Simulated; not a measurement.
# Timings for HfSi: PBE and r²SCAN

The system is a crystal of composition HfSi. A relaxation of cell and atoms at the r²SCAN level (2 atoms, 18×18×14 k mesh) took 85 s, on 1 thread of an Intel Xeon 6975P-C (Granite Rapids). Every run below took under five minutes.

Starting cell: 2 atoms, space group P4/mmm, edges of 2.982, 2.982 and 3.908 Å, angles of 90°, 17.37 Å³ per atom. Relaxations of cell and atoms, computed with an electronic-structure code. Settings: an 18×18×14 k mesh; no spin polarisation.

| Method | Basis | Relaxed volume (Å³/atom) | Gap (eV) | Wall time | Hardware | Notes |
| --- | --- | --- | --- | --- | --- | --- |
| PBE | PAW, 420 eV | 17.35 | none | 84 s | 1 thread, Arm Neoverse V2 | also fields on a grid |
| r²SCAN | PAW, 500 eV | 17.07 | none | 85 s | 1 thread, Intel Xeon 6975P-C (Granite Rapids) |  |

No cost ratio is given, since the runs differ in hardware and settings.

The r²SCAN run was launched with `dft run input.yaml --threads 1 --pin off --max-ram 3072MiB --backend cpu --events-out ev --progress --plain --runs-dir out`.

Each time is the wall time of a single run on a shared host, where other jobs can slow it. The times of the program are those of a development build of December 2026. The results hold for the settings shown, and need not be converged.
